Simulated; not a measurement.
# C11H14O3S at 2 levels of theory: results, times and hardware

C11H14O3S has 29 atoms, and is taken here with a charge of −1 and with spin multiplicity 2. A run at the PBE0-D4/def2-SVP level (284 basis functions) finished in 39 s, on 4 threads of an AMD EPYC 7R43 (Zen 3). Every run below took under a minute.

Neighbour distances include: S–O 1.46 to 1.47 Å, C–S 1.78 to 1.85 Å, C–O 1.21 Å, C–C 1.39 to 1.54 Å. Single points, computed with an electronic-structure code. Settings: def2-SVP (284 functions); unrestricted; no search from other starts. Each one ran with 4 threads of an AMD EPYC 7R43 (Zen 3).

| Method | Energy (hartree) | Wall time | Notes |
| --- | --- | --- | --- |
| PBE-D4 | −1049.89383 | 23 s | started from an earlier run |
| PBE0-D4 | −1049.96520 | 39 s |  |

No ratio is drawn from the two times, since the runs differ in settings. The highest filled level lies above zero in at least one run, where the extra charge is then held only by the finite basis.

The PBE0-D4 run was launched with `dft run in.yaml --threads 4 --pin off --events-out ev --progress --plain --max-ram 6963MiB`.

Times are wall-clock times, each measured once on a shared host, where other jobs can slow it. The times of the program are those of a development build of December 2026. The results hold for the settings shown, and need not be converged.
